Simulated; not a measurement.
Timings for WSiH2: PBE, CCSDT(Q) and more

WSiH2 has 4 atoms, and is taken here with a charge of +1 and with spin multiplicity 4, which need not be its ground state. A run at the CCSDT(Q)/def2-TZVPP level (126 basis functions) took 1.8 min, on one NVIDIA H100 GPU and 2 threads of an AMD EPYC 7R13 (Zen 3). Every run below took under five minutes.

Neighbour distances: W–Si 2.32 Å, Si–H 1.49 Å. Single points, computed with an electronic-structure code. Settings: core potential.

Method    Basis                       Energy (hartree)  Correlation energy (hartree)  Wall time  Hardware                                            Notes
LDA       def2-SVP (60 functions)     −355.92399        –                             15 s       1 thread, Arm Neoverse V2                           unrestricted
PBE       def2-SVP (60 functions)     −357.12958        –                             32 s       1 thread, Arm Neoverse V2                           unrestricted
r²SCAN    def2-SVP (60 functions)     −357.25767        –                             71 s       1 thread, Arm Neoverse V2                           unrestricted
HF        def2-SVP (60 functions)     −356.04506        –                             8.0 s      1 thread, Arm Neoverse V2                           unrestricted
B3LYP     def2-SVP (60 functions)     −357.28962        –                             24 s       1 thread, Arm Neoverse V2                           unrestricted
PBE0      def2-SVP (60 functions)     −357.11305        –                             21 s       1 thread, Arm Neoverse V2                           unrestricted
ωB97M-V   def2-SVP (60 functions)     −357.11922        –                             1.9 min    1 thread, Arm Neoverse V2                           unrestricted
B2PLYP    def2-SVP (60 functions)     −356.90837        –                             35 s       1 thread, Arm Neoverse V2                           9 frozen orbitals; unrestricted
MP2       def2-SVP (60 functions)     −356.19654        −0.15432                      0.45 s     1 thread, Arm Neoverse V2                           9 frozen orbitals; unrestricted; no search from other starts
RPA@PBE   def2-SVP (60 functions)     −356.36750        −0.36345                      40 s       1 thread, Arm Neoverse V2                           9 frozen orbitals; unrestricted
CCSD(T)   def2-SVP (60 functions)     −356.24456        −0.22915                      1.5 s      1 thread, Arm Neoverse V2                           9 frozen orbitals; restricted open-shell; no search from other starts
CCSDT(Q)  def2-SVP (60 functions)     −356.24899        −0.22841                      2.4 min    1 thread, Arm Neoverse V2                           9 frozen orbitals; restricted open-shell
CCSDT(Q)  def2-TZVPP (126 functions)  −356.41277        −0.27804                      1.8 min    1 × NVIDIA H100 + 2 threads, AMD EPYC 7R13 (Zen 3)  9 frozen orbitals; restricted open-shell

No ratio to PBE/def2-SVP is drawn for the higher levels, because of different hardware or settings or searches for a lower state. ⟨S²⟩ of the unrestricted determinant reaches 4.50, against 3.75 for a pure spin state. The T1 diagnostic reaches 0.059, so coupled cluster is less dependable here than usual.

The CCSDT(Q)/def2-TZVPP run was launched with:
    dft run in.yaml --threads 2 --pin off --events-out ev --progress --plain --max-ram 16896MiB --backend cuda --devices 0, --max-vram 18GiB

Times are wall-clock times, each measured once on a host shared with other jobs, which makes it rough. Other jobs may have used the GPU too. The times of the program are those of a development build of December 2026. Unless noted, its times include a search for a lower state from other starts. Results belong to these settings; their convergence is not shown here.
